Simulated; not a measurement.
# AlBH3OCl2F: results and run times by method

AlBH3OCl2F has 9 atoms, and is taken here as neutral and with spin multiplicity 1. A geometry optimisation at the B3LYP-D4/def2-SVP level (111 basis functions) took 24 s, on 4 threads of an Arm Neoverse V1. Every run below took under five minutes.

Neighbour distances at the start include: B–Cl 1.77 Å, Al–O 1.73 Å, B–F 1.32 Å, B–O 1.37 Å. No bond of normal length joins AlBH2OClF and HCl, which come within 2.21 Å. Geometry optimisation, computed with an electronic-structure code. Settings: def2-SVP (111 functions). B3LYP-D4 took 24 s on 4 threads of an Arm Neoverse V1. Result: energy −1364.30371 hartree, dipole 2.50 D.

Neighbour distances at the start include: B–Cl 1.78 Å, Al–O 1.75 Å, B–F 1.33 Å, B–O 1.38 Å. No bond of normal length joins AlBH2OClF and HCl, which come within 2.21 Å. Geometry optimisation, computed with an electronic-structure code. Settings: def2-SVP (111 functions). PBE took 71 s on 2 threads of an AMD EPYC 7R43 (Zen 3). Result: energy −1363.50184 hartree, dipole 1.95 D.

The B3LYP-D4 run was launched with `dft run input.yaml --threads 4 --pin off --max-ram 5120MiB --backend cpu --events-out ev --progress --plain --runs-dir out`.

Each time is the wall time of a single run on a shared host, where other jobs can slow it. The program was a development build of December 2026, and later builds may differ in speed. Unless noted, its times include a search for a lower state from other starts. The results hold for the settings shown, and need not be converged.
